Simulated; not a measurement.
# Timings for HfIn4SiO6: PBE and r²SCAN

The system is a periodic cell of composition HfIn4SiO6. A run at the r²SCAN level (12 atoms, 6×6×4 k mesh) finished in 5.2 min, on 1 thread of an Arm Neoverse V2.

Cell: 12 atoms, space group P1, edges of 5.332, 5.522 and 9.654 Å, angles of 92.4°, 99.6° and 117.7°, 20.49 Å³ per atom. Single points with forces and stress, run with an electronic-structure code. Settings: no spin polarisation. Hardware for each run: 1 thread of an Arm Neoverse V2.

| Method | Basis | k mesh | Gap (eV) | Pressure (GPa) | Largest force (eV/Å) | Wall time |
| --- | --- | --- | --- | --- | --- | --- |
| PBE | PAW, 420 eV | 4×4×2 | 1.07 | 0.0 | 0.008 | 35 s |
| r²SCAN | PAW, 500 eV | 6×6×4 | 1.27 | −3.2 | 0.316 | 5.2 min |

No ratio is drawn from the two times, since the runs differ in settings.

The r²SCAN run was launched with `dft run input.yaml --threads 1 --pin off --max-ram 2816MiB --backend cpu --events-out ev --progress --plain --runs-dir out`.

Times are wall-clock times, each measured once on a shared host, where other jobs can slow it. The times of the program are those of a development build of December 2026. Gaps are read on the k mesh, which can miss the band edges. Results belong to these settings; their convergence is not shown here.
